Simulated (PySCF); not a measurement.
# Timings for SnClF: PBE, CCSDT and more

SnClF (SMILES [F][Sn][Cl]) has 3 atoms, and is taken here as neutral and with spin multiplicity 3, which need not be its ground state. A run at the CCSDT/STO-3G level (41 basis functions) took 4.8 s in PySCF, on 1 thread of an Arm Neoverse V1. Every run below took under a minute.

Neighbour distances: Sn–Cl 2.36 Å, Sn–F 1.94 Å. Single points, computed with PySCF 2.14.0. Settings: STO-3G (41 functions); unrestricted. Hardware for each run: 1 thread of an Arm Neoverse V1.

| Method | Energy (hartree) | Correlation energy (hartree) | Dipole (D) | Wall time | Notes |
| --- | --- | --- | --- | --- | --- |
| PBE | −6517.96906 | – | 3.19 | 9.3 s |  |
| SVWN5 | −6510.95706 | – | 3.01 | 4.8 s |  |
| r²SCAN | −6519.03641 | – | 3.56 | 15 s |  |
| B3LYP | −6518.85483 | – | 3.48 | 11 s |  |
| M06-2X | −6519.09614 | – | 4.24 | 17 s |  |
| PBE0 | −6518.38862 | – | 3.67 | 9.9 s |  |
| B2PLYP | −6518.13560 | – | – | 12 s | 24 frozen orbitals |
| MP2 | −6515.95147 | −0.03553 | – | 1.1 s | 24 frozen orbitals |
| CISD | −6515.96541 | −0.04947 | – | 1.1 s | 24 frozen orbitals |
| CCSD(T) | −6515.96822 | −0.05228 | – | 1.3 s | 24 frozen orbitals |
| CCSDT | −6515.96931 | −0.05337 | – | 4.8 s | 24 frozen orbitals |

On like hardware and at like settings, PBE0 took about 1.1 times as long as PBE, B2PLYP about 1.3 times and CCSDT about 0.52 times. A ratio under one can come from fewer iterations or a quieter host. No ratio to PBE is drawn for MP2, CISD or CCSD(T), because of a very short run. CCSDT lies 1.09 millihartree below CCSD(T).

The CCSDT run was launched with `OMP_NUM_THREADS=1 python input.py`.

Times are wall-clock times, each measured once on a host shared with other jobs, which makes it rough. Results belong to these settings; their convergence is not shown here.
